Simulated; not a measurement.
Timings for C2H3Si: PBE, CCSD(T) and more

C2H3Si (SMILES [C-]#C[SiH3]) has 6 atoms, and is taken here with a charge of −1 and with spin multiplicity 1. A run at the CCSD(T)/def2-TZVPPD level (173 basis functions) finished in 17 s, on 2 threads of an Arm Neoverse V2. Every run below took under a minute.

Neighbour distances: Si–C 1.77 Å, C–C 1.25 Å, Si–H 1.50 Å. Single points, run with an electronic-structure code. Settings: def2-TZVPPD (173 functions). Each run used 2 threads of an Arm Neoverse V2.

Method     Energy (hartree)  Correlation energy (hartree)  HOMO–LUMO gap (eV)  Wall time  Notes
PBE-D4     −367.22674        –                             –                   1.6 s
r²SCAN-D4  −367.40486        –                             –                   2.6 s
B3LYP-D4   −367.51880        –                             –                   2.0 s
PBE0-D4    −367.25817        –                             5.31                1.6 s
ωB97M-V    −367.42692        –                             –                   6.5 s
CCSD(T)    −366.86335        −0.48570                      –                   17 s       7 frozen orbitals

At the same numerical settings on the same kind of machine, r²SCAN-D4 took about 1.6 times as long as PBE-D4, ωB97M-V about 3.9 times and CCSD(T) about 10 times.

The CCSD(T) run was launched with:
    dft run in.yaml --threads 2 --pin off --events-out ev --progress --plain --max-ram 4352MiB

Times are wall-clock times, each measured once on a shared host, where other jobs can slow it. The program was a development build of December 2026, and later builds may differ in speed. Unless noted, its times include a search for a lower state from other starts. The results hold for the settings shown, and need not be converged.
